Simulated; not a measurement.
# The cost of calculations on C5HO5W

C5HO5W has 12 atoms, and is taken here with a charge of −1 and with spin multiplicity 1. A run at the RPA@PBE/def2-SVPD level (258 basis functions) finished in 16 s, on 4 threads of an Intel Xeon Platinum 8175M (Skylake), building on an earlier run. Every run below took under a minute.

Neighbour distances: W–C 2.02 to 2.05 Å, C–O 1.17 to 1.18 Å, W–H 1.84 Å. Single points, computed with an electronic-structure code. Settings: no search from other starts; core potential. Each run used 4 threads of an Intel Xeon Platinum 8175M (Skylake).

| Method | Basis | Energy (hartree) | Correlation energy (hartree) | HOMO–LUMO gap (eV) | Wall time | Notes |
| --- | --- | --- | --- | --- | --- | --- |
| PBE-D4 | def2-SVPD (258 functions) | −633.62268 | – | 3.00 | 6.0 s | started from an earlier run |
| r²SCAN-D4 | def2-TZVPD (437 functions) | −634.56074 | – | 3.27 | 18 s | started from an earlier run; also forces |
| HF | def2-TZVPD (437 functions) | −630.97608 | – | 8.03 | 14 s | started from an earlier run |
| PBE0-D4 | def2-SVPD (258 functions) | −633.50795 | – | 4.68 | 8.5 s | started from an earlier run |
| ωB97M-V | def2-mTZVP (254 functions) | −634.48743 | – | – | 12 s |  |
| MP2 | def2-SVPD (258 functions) | −632.35908 | −2.06522 | – | 10 s | 10 frozen orbitals; started from an earlier run |
| RPA@PBE | def2-SVPD (258 functions) | −633.06558 | −2.91419 | – | 16 s | 10 frozen orbitals; started from an earlier run |

No ratio to PBE-D4/def2-SVPD is drawn for the higher levels, because of different settings or a start from an earlier run.

The RPA@PBE/def2-SVPD run was launched with `dft run in.yaml --threads 4 --pin off --events-out ev --progress --plain --max-ram 4787MiB`.

Times are wall-clock times, each measured once on a shared host, where other jobs can slow it. The times of the program are those of a development build of December 2026. Results belong to these settings; their convergence is not shown here.
